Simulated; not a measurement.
What PBE and CCSD(T) cost for BNH4Te

BNH4Te has 7 atoms, and is taken here as neutral and with spin multiplicity 1. A run at the CCSD(T)/def2-TZVPP level (168 basis functions) needed 54 s, on 2 threads of an Arm Neoverse V2. Every run below took under a minute.

Neighbour distances: N–Te 1.88 Å, B–Te 2.17 Å, N–H 1.03 Å, B–H 1.20 to 1.23 Å. Single points, run with an electronic-structure code. Settings: def2-TZVPP (168 functions); core potential. Hardware for each run: 2 threads of an Arm Neoverse V2.

Method     Energy (hartree)  Correlation energy (hartree)  HOMO–LUMO gap (eV)  Wall time  Notes
PBE-D4     −349.86992        –                             –                   1.7 s
r²SCAN-D4  −350.03237        –                             –                   2.9 s
B3LYP-D4   −350.08031        –                             –                   2.2 s
PBE0-D4    −349.88252        –                             3.32                2.0 s
ωB97M-V    −349.89387        –                             –                   8.0 s
CCSD(T)    −349.21948        −0.85131                      –                   54 s       6 frozen orbitals

With matching settings and hardware, r²SCAN-D4 took about 1.7 times as long as PBE-D4, ωB97M-V about 4.7 times and CCSD(T) about 31 times.

The CCSD(T) run was launched with:
    dft run in.yaml --threads 2 --pin off --events-out ev --progress --plain --max-ram 4352MiB

Each time is the wall time of a single run on a shared host, where other jobs can slow it. The program was a development build of December 2026, and later builds may differ in speed. Unless noted, its times include a search for a lower state from other starts. The results hold for the settings shown, and need not be converged.
